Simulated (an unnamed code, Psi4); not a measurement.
C2H4Cl at 2 levels of theory: results, times and hardware

C2H4Cl (SMILES C[CH]Cl) has 7 atoms, and is taken here as neutral and with spin multiplicity 4, which need not be its ground state. A run at the PBE0/def2-TZVPD level (156 basis functions) took 14 s in the unnamed code, on 1 thread of an Intel Xeon at 2.5 GHz (Skylake/Cascade Lake).

Neighbour distances: C–Cl 1.72 Å, C–C 1.47 Å, C–H 1.09 to 1.10 Å. Single point, run with the unnamed code. Settings: def2-TZVPD (156 functions); unrestricted. PBE0 took 14 s on 1 thread of an Intel Xeon at 2.5 GHz (Skylake/Cascade Lake). Result: energy −538.29796 hartree.

Another geometry was used too. Neighbour distances: C–Cl 1.70 Å, C–C 1.48 Å, C–H 1.07 to 1.10 Å. Single point with forces, run with Psi4 1.11. Settings: DZP (76 functions); unrestricted; density fitting; Cartesian functions; N12 on 1 thread of an Intel Xeon Platinum 8488C (Sapphire Rapids). Result: energy −538.44698 hartree, dipole 0.60 D.

The PBE0/def2-TZVPD run was launched with:
    dft run input.yaml --threads 1 --pin off --max-ram 2610MiB --events-out events.jsonl --progress --plain --runs-dir runs

Each time is the wall time of a single run on a shared host, where other jobs can slow it. The unnamed code was a development build of December 2026, and later builds may differ in speed. Unless noted, its times include a search for a lower state from other starts. Results belong to these settings; their convergence is not shown here.
